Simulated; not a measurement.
# The cost of calculations on SnSiS2

SnSiS2 (SMILES [Si]1#[S]#[Sn][S]1) has 4 atoms, and is taken here as neutral and with spin multiplicity 1. A run at the r²SCAN-D4/def2-SVP level (80 basis functions) needed 1.7 s, on 2 threads of an Arm Neoverse V1. Every run below took under ten seconds.

Neighbour distances: Sn–S 2.46 Å, Si–S 2.21 Å. Single points, run with an electronic-structure code. Each run used 2 threads of an Arm Neoverse V1.

| Method | Basis | Energy (hartree) | Wall time | Notes |
| --- | --- | --- | --- | --- |
| r²SCAN-D4 | def2-SVP (80 functions) | −1299.93790 | 1.7 s | no search from other starts; core potential |
| HF | STO-3G (54 functions) | −7035.29287 | 0.62 s |  |

No ratio is drawn from the two times, since the runs differ in settings.

The r²SCAN-D4/def2-SVP run was launched with `dft run input.yaml --threads 2 --pin off --max-ram 4350MiB --events-out events.jsonl --progress --plain --runs-dir runs`.

Times are wall-clock times, each measured once on a host shared with other jobs, which makes it rough. The times of the program are those of a development build of December 2026. Unless noted, its times include a search for a lower state from other starts. The results hold for the settings shown, and need not be converged.
